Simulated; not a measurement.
# Al2B3 at 3 levels of theory: results, times and hardware

Al2B3 has 5 atoms, and is taken here with a charge of −1 and with spin multiplicity 1. A run at the PBE0-D4/def2-TZVPD level (197 basis functions) needed 2.5 s, on 4 threads of an Arm Neoverse V1. Every run below took under ten seconds.

Neighbour distances: Al–Al 2.58 Å, Al–B 2.02 to 2.43 Å, B–B 1.54 to 1.77 Å. Single points, run with an electronic-structure code. Settings: def2-TZVPD (197 functions); no search from other starts. Each run used 4 threads of an Arm Neoverse V1.

| Method | Energy (hartree) | HOMO–LUMO gap (eV) | Wall time | Notes |
| --- | --- | --- | --- | --- |
| PBE-D4 | −558.96547 | 0.79 | 2.1 s | started from an earlier run |
| r²SCAN-D4 | −559.23252 | 0.91 | 4.0 s | started from an earlier run |
| PBE0-D4 | −559.00522 | 2.07 | 2.5 s |  |

No ratio to PBE-D4 is drawn for r²SCAN-D4 or PBE0-D4, because of different settings or a start from an earlier run. The highest filled level lies above zero in at least one run, where the extra charge is then held only by the finite basis.

The PBE0-D4 run was launched with `dft run in.yaml --threads 4 --pin off --events-out ev --progress --plain --max-ram 4787MiB`.

Times are wall-clock times, each measured once on a host shared with other jobs, which makes it rough. The times of the program are those of a development build of December 2026. Results belong to these settings; their convergence is not shown here.
